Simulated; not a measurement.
# How long does r²SCAN take for SrTaNO2?

The system is a crystal of composition SrTaNO2. A run at the r²SCAN level (20 atoms, 4×4×4 k mesh) finished in 2.0 min, on 1 thread of an Arm Neoverse V2. Every run below took under five minutes.

Cell: 20 atoms, space group C2/m, edges of 7.052, 7.052 and 5.807 Å, angles of 90°, 90° and 70.1°, 13.57 Å³ per atom. Single points with forces, stress, populations and field gradients, run with an electronic-structure code. Settings: a 4×4×4 k mesh; no spin polarisation. Hardware for each run: 1 thread of an Arm Neoverse V2.

| Method | Basis | Gap (eV) | Pressure (GPa) | Largest force (eV/Å) | Wall time |
| --- | --- | --- | --- | --- | --- |
| PBE | PAW, 420 eV | 1.12 | −1.5 | 0.201 | 54 s |
| r²SCAN | PAW, 500 eV | 1.45 | −5.7 | 0.378 | 2.0 min |

No ratio is drawn from the two times, since the runs differ in settings.

The r²SCAN run was launched with `dft run input.yaml --threads 1 --pin off --max-ram 2560MiB --backend cpu --events-out ev --progress --plain --runs-dir out`.

Times are wall-clock times, each measured once on a host shared with other jobs, which makes it rough. The program was a development build of December 2026, and later builds may differ in speed. Gaps are read on the k mesh, which can miss the band edges. Results belong to these settings; their convergence is not shown here.
